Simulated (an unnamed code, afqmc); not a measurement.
# The cost of calculations on Al2B

Al2B has 3 atoms, and is taken here as neutral and with spin multiplicity 4, which need not be its ground state. A run at the CCSDT(Q)/cc-pVTZ level (98 basis functions) finished in 16 s in the unnamed code, on one NVIDIA H100 GPU and 2 threads of an AMD EPYC 7R13 (Zen 3).

Neighbour distances: Al–Al 2.95 Å, Al–B 2.08 Å. Single points, run with the unnamed code.

| Method | Basis | Energy (hartree) | Correlation energy (hartree) | Dipole (D) | Wall time | Hardware | Notes |
| --- | --- | --- | --- | --- | --- | --- | --- |
| PBE | cc-pVTZ (98 functions) | −509.26874 | – | – | 2.4 s | 1 × NVIDIA H100 + 2 threads, AMD EPYC 7R13 (Zen 3) | unrestricted |
| B97M-V | cc-pVTZ (98 functions) | −509.47112 | – | – | 1.9 s | 1 × NVIDIA H100 + 2 threads, AMD EPYC 7R13 (Zen 3) | unrestricted |
| r²SCAN | cc-pVTZ (98 functions) | −509.50463 | – | 0.81 | 1.9 s | 1 × NVIDIA H100 + 2 threads, AMD EPYC 7R13 (Zen 3) | unrestricted; also forces |
| HF | cc-pVTZ (98 functions) | −508.40825 | – | – | 5.0 s | 1 thread, AMD EPYC 7R13 (Zen 3) | unrestricted |
| B3LYP | cc-pVTZ (98 functions) | −509.61447 | – | – | 1.5 s | 1 × NVIDIA H100 + 2 threads, AMD EPYC 7R13 (Zen 3) | unrestricted |
| PBE0 | cc-pVTZ (98 functions) | −509.31292 | – | 0.89 | 1.4 s | 1 × NVIDIA H100 + 2 threads, AMD EPYC 7R13 (Zen 3) | unrestricted; also forces |
| ωB97M-V | cc-pVTZ (98 functions) | −509.53168 | – | 1.04 | 2.2 s | 1 × NVIDIA H100 + 2 threads, AMD EPYC 7R13 (Zen 3) | unrestricted; also forces |
| B2PLYP | cc-pVTZ (98 functions) | −509.31199 | – | – | 2.1 s | 1 × NVIDIA H100 + 2 threads, AMD EPYC 7R13 (Zen 3) | 11 frozen orbitals; unrestricted |
| RPA@PBE | cc-pVTZ (98 functions) | −508.75950 | −0.38164 | – | 2.3 s | 1 × NVIDIA H100 + 2 threads, AMD EPYC 7R13 (Zen 3) | 11 frozen orbitals; unrestricted |
| CCSD(T) | def2-TZVPP (115 functions) | −508.62367 | −0.22280 | – | 16 s | 1 × NVIDIA H100 + 2 threads, AMD EPYC 7R13 (Zen 3) | 11 frozen orbitals; unrestricted |
| CCSD(T) | def2-QZVPP (197 functions) | −508.64630 | −0.23207 | – | 31 s | 4 threads, Arm Neoverse V2 | 11 frozen orbitals; unrestricted |
| CCSDT(Q) | cc-pVTZ (98 functions) | −508.63594 | −0.22768 | – | 16 s | 1 × NVIDIA H100 + 2 threads, AMD EPYC 7R13 (Zen 3) | 11 frozen orbitals; unrestricted |
| CCSDTQ | 6-31G (35 functions) | −508.46622 | −0.13838 | – | 26 s | 1 × NVIDIA H100 + 2 threads, AMD EPYC 7R13 (Zen 3) | 11 frozen orbitals; unrestricted |
| full CI | 6-31G (35 functions) | −508.46629 | – | – | 34 s | 1 × NVIDIA H100 + 2 threads, AMD EPYC 7R13 (Zen 3) | 11 frozen orbitals; restricted open-shell |

No ratio to PBE/cc-pVTZ is drawn for the higher levels, because of different hardware or settings or searches for a lower state. ⟨S²⟩ of the unrestricted determinant reaches 3.95, against 3.75 for a pure spin state. The T1 diagnostic reaches 0.068, so coupled cluster is less dependable here than usual.

The geometry is the same as above. Single point, computed with afqmc (an in-house AFQMC program). Settings: cc-pVDZ (50 functions); restricted open-shell; 9 correlated electrons; integrals made beforehand. AFQMC/HF (phaseless, with the HF trial state; statistical error 1.51 millihartree) result: energy −508.58306 hartree.

The CCSDT(Q)/cc-pVTZ run was launched with `dft run in.yaml --threads 2 --pin off --events-out ev --progress --plain --max-ram 16896MiB --backend cuda --devices 0, --max-vram 18GiB`.

Times are wall-clock times, each measured once on a shared host, where other jobs can slow it. Other jobs may have used the GPU too. The times of the unnamed code are those of a development build of December 2026. Unless noted, its times include a search for a lower state from other starts. The results hold for the settings shown, and need not be converged.
